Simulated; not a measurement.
# RuN at 11 levels of theory: results, times and hardware

RuN has 2 atoms, and is taken here with a charge of +1 and with spin multiplicity 1. A run at the CCSD(T)/def2-QZVPP level (145 basis functions) needed 7.5 s, on one NVIDIA H100 GPU and 2 threads of an AMD EPYC 7R13 (Zen 3). Every run below took under a minute.

Neighbour distances: Ru–N 1.54 Å. Single points, run with an electronic-structure code. Settings: core potential.

| Method | Basis | Energy (hartree) | Correlation energy (hartree) | Wall time | Hardware | Notes |
| --- | --- | --- | --- | --- | --- | --- |
| PBE | def2-TZVPP (87 functions) | −149.28653 | – | 10 s | 1 thread, AMD EPYC 7R13 (Zen 3) | unrestricted |
| r²SCAN | def2-TZVPP (87 functions) | −149.31166 | – | 31 s | 1 thread, AMD EPYC 7R13 (Zen 3) | unrestricted |
| HF | def2-TZVPP (87 functions) | −148.22692 | – | 9.5 s | 1 thread, AMD EPYC 7R13 (Zen 3) | unrestricted |
| B3LYP | def2-TZVPP (87 functions) | −149.33612 | – | 6.0 s | 1 thread, AMD EPYC 7R13 (Zen 3) | unrestricted |
| PBE0 | def2-TZVPP (87 functions) | −149.22765 | – | 3.7 s | 1 thread, AMD EPYC 7R13 (Zen 3) | unrestricted |
| ωB97M-V | def2-TZVPP (87 functions) | −149.20490 | – | 12 s | 1 thread, AMD EPYC 7R13 (Zen 3) | unrestricted |
| B2PLYP | def2-TZVPP (87 functions) | −149.11593 | – | 10 s | 1 thread, AMD EPYC 7R13 (Zen 3) | 5 frozen orbitals; unrestricted |
| MP2 | def2-SVP (45 functions) | −148.60179 | −0.47774 | 4.5 s | 1 thread, Arm Neoverse V2 | 1 frozen orbital; unrestricted; also forces |
| RPA@PBE | def2-TZVPP (87 functions) | −148.90087 | −0.71540 | 13 s | 1 thread, AMD EPYC 7R13 (Zen 3) | 5 frozen orbitals; unrestricted |
| CCSD(T) | def2-TZVPP (87 functions) | −148.73020 | −0.52060 | 4.5 s | 1 thread, AMD EPYC 7R13 (Zen 3) | 5 frozen orbitals |
| CCSD(T) | def2-QZVPP (145 functions) | −148.75935 | −0.54439 | 7.5 s | 1 × NVIDIA H100 + 2 threads, AMD EPYC 7R13 (Zen 3) | 5 frozen orbitals |
| CCSDT(Q) | def2-SVP (45 functions) | −148.53635 | −0.43152 | 8.5 s | 1 thread, Arm Neoverse V2 | 5 frozen orbitals |

No ratio to PBE/def2-TZVPP is drawn for the higher levels, because of different hardware or settings or searches for a lower state. ⟨S²⟩ of the unrestricted determinant reaches 1.13, against 0.00 for a pure spin state.

The CCSD(T)/def2-QZVPP run was launched with `dft run in.yaml --threads 2 --pin off --events-out ev --progress --plain --max-ram 23808MiB --backend cuda --devices 0, --max-vram 18GiB`.

Each time is the wall time of a single run on a host shared with other jobs, which makes it rough. Other jobs may have used the GPU too. The times of the program are those of a development build of December 2026. Unless noted, its times include a search for a lower state from other starts. Results belong to these settings; their convergence is not shown here.
